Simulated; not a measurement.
# How long does MP2 take for ZrB12?

ZrB12 has 13 atoms, and is taken here as neutral and with spin multiplicity 5, which need not be its ground state. A run at the MP2/def2-SVP level (199 basis functions) finished in 12 s, on 4 threads of an Arm Neoverse V1, building on an earlier run.

Neighbour distances: Zr–B 2.34 to 2.94 Å, B–B 1.60 to 2.03 Å. Single points, run with an electronic-structure code. Settings: unrestricted; no search from other starts; core potential; started from an earlier run. Hardware for each run: 4 threads of an Arm Neoverse V1.

| Method | Basis | Energy (hartree) | Correlation energy (hartree) | Wall time | Notes |
| --- | --- | --- | --- | --- | --- |
| BLYP-D4 | def2-TZVP (412 functions) | −344.92181 | – | 29 s |  |
| PBE-D4 | def2-TZVP (412 functions) | −344.69281 | – | 29 s |  |
| r²SCAN-D4 | def2-TZVP (412 functions) | −344.95573 | – | 59 s |  |
| PBE0-D4 | def2-TZVP (412 functions) | −344.69858 | – | 61 s |  |
| MP2 | def2-SVP (199 functions) | −343.43260 | −1.36543 | 12 s | 12 frozen orbitals |

No ratio to PBE-D4/def2-TZVP is drawn for r²SCAN-D4/def2-TZVP, PBE0-D4/def2-TZVP or MP2/def2-SVP, because of different settings or a start from an earlier run. ⟨S²⟩ of the unrestricted determinant reaches 6.22, against 6.00 for a pure spin state.

The MP2/def2-SVP run was launched with `dft run in.yaml --threads 4 --pin off --events-out ev --progress --plain --max-ram 6963MiB`.

Each time is the wall time of a single run on a shared host, where other jobs can slow it. The times of the program are those of a development build of December 2026. The results hold for the settings shown, and need not be converged.
